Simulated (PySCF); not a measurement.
How long does B3LYP take for C4H7NSi?

C4H7NSi (SMILES N#CC1C[SiH2]C1) has 13 atoms, and is taken here as neutral and with spin multiplicity 1. An NMR calculation at the B3LYP/pcSseg-1 level (144 basis functions) needed 22 s in PySCF, on 1 thread of an Arm Neoverse N1. Every run below took under a minute.

Neighbour distances include: Si–C 1.90 Å, C–N 1.16 Å, C–C 1.46 to 1.56 Å, Si–H 1.49 Å. NMR calculations, run with PySCF 2.14.0 (with in-house routines). Settings: pcSseg-1 (144 functions); density fitting.

Method  Mean C shielding (ppm)  Mean H shielding (ppm)  HOMO–LUMO gap (eV)  Wall time  Hardware
BLYP    127.7                   28.70                   6.29                30 s       1 thread, Arm Neoverse N1
PBE     133.0                   28.47                   6.29                29 s       1 thread, Arm Neoverse N1
B3LYP   131.9                   28.78                   8.02                22 s       1 thread, Arm Neoverse N1
PBE0    137.7                   28.62                   8.46                13 s       1 thread, Arm Neoverse V1

With matching settings and hardware, B3LYP took about 0.73 times as long as PBE. A ratio under one can come from fewer iterations or a quieter host. No ratio to PBE is drawn for PBE0, since the runs differ in hardware.

Times are wall-clock times, each measured once on a host shared with other jobs, which makes it rough. Results belong to these settings; their convergence is not shown here.
